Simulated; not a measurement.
Timings for C5H11GaN2: PBE, RPA@PBE and more

C5H11GaN2 has 19 atoms, and is taken here as neutral and with spin multiplicity 1. A run at the RPA@PBE/def2-TZVP level (331 basis functions) took 21 s, on 4 threads of an Arm Neoverse V1, building on an earlier run. Every run below took under a minute.

Neighbour distances include: Ga–C 2.08 Å, C–N 1.35 to 1.45 Å, C–C 1.36 Å, Ga–H 1.59 to 1.60 Å. Single points, computed with an electronic-structure code. Settings: no search from other starts. Each one ran with 4 threads of an Arm Neoverse V1.

Method     Basis                      Energy (hartree)  Correlation energy (hartree)  HOMO–LUMO gap (eV)  Dipole (D)  Wall time  Notes
PBE-D4     def2-TZVP (331 functions)  −2230.91838       –                             4.44                7.38        8.0 s      started from an earlier run; also forces
revPBE-D4  def2-TZVP (331 functions)  −2231.41283       –                             4.47                –           7.0 s      started from an earlier run
r²SCAN-D4  def2-TZVP (331 functions)  −2231.40424       –                             4.90                –           13 s       started from an earlier run
HF         STO-3G (64 functions)      −2201.77343       –                             11.96               –           0.45 s
HSE06-D4   def2-TZVP (331 functions)  −2230.96703       –                             5.79                –           14 s       started from an earlier run
PBE0-D4    def2-TZVP (331 functions)  −2230.98631       –                             6.57                –           16 s       started from an earlier run
B2PLYP     def2-TZVP (331 functions)  −2230.94320       –                             –                   –           24 s       16 frozen orbitals; started from an earlier run
MP2        def2-TZVP (331 functions)  −2229.41058       −1.45205                      –                   –           19 s       16 frozen orbitals; started from an earlier run
RPA@PBE    def2-TZVP (331 functions)  −2230.18050       −2.32402                      –                   –           21 s       16 frozen orbitals; started from an earlier run

No ratio to PBE-D4/def2-TZVP is drawn for the higher levels, since the runs differ in settings.

The RPA@PBE/def2-TZVP run was launched with:
    dft run in.yaml --threads 4 --pin off --events-out ev --progress --plain --max-ram 4787MiB

Times are wall-clock times, each measured once on a shared host, where other jobs can slow it. The times of the program are those of a development build of December 2026. Results belong to these settings; their convergence is not shown here.
